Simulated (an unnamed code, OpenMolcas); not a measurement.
The cost of calculations on SnNH4

SnNH4 has 6 atoms, and is taken here as neutral and with spin multiplicity 2. A run at the CCSD(T)/def2-TZVPP level (137 basis functions) took 76 s in the unnamed code, on 2 threads of an Arm Neoverse V2.

Neighbour distances: Sn–N 2.04 Å, Sn–H 1.73 Å, N–H 1.01 Å. Single points, run with the unnamed code. Settings: def2-TZVPP (137 functions); unrestricted; core potential. Each one ran with 2 threads of an Arm Neoverse V2.

Method     Energy (hartree)  Correlation energy (hartree)  Wall time  Notes
PBE-D4     −271.37031        –                             2.1 s
r²SCAN-D4  −271.49248        –                             5.0 s
B3LYP-D4   −271.52740        –                             2.9 s
PBE0-D4    −271.38254        –                             2.7 s
ωB97M-V    −271.35943        –                             11 s
CCSD(T)    −270.68873        −0.56911                      76 s       5 frozen orbitals

No ratio to PBE-D4 is drawn for the higher levels, because of different settings or searches for a lower state.

Another geometry was used too. Neighbour distances: Sn–N 2.07 Å, Sn–H 1.82 Å, N–H 1.01 Å. Single points with forces, run with OpenMolcas 26.06. Settings: unrestricted; core potential. Each one ran with 1 thread of an Arm Neoverse V1.

Method  Basis                      Energy (hartree)  Dipole (D)
BLYP    def2-TZVP (105 functions)  −271.36359        1.84
r²SCAN  def2-SVP (60 functions)    −271.40175        1.87
HF      def2-TZVP (105 functions)  −270.10436        1.98
B3LYP   def2-TZVP (105 functions)  −271.51441        1.79

The CCSD(T)/def2-TZVPP run was launched with:
    dft run in.yaml --threads 2 --pin off --events-out ev --progress --plain --max-ram 4352MiB

Each time is the wall time of a single run on a host shared with other jobs, which makes it rough. The times of the unnamed code are those of a development build of December 2026. Unless noted, its times include a search for a lower state from other starts. Results belong to these settings; their convergence is not shown here.
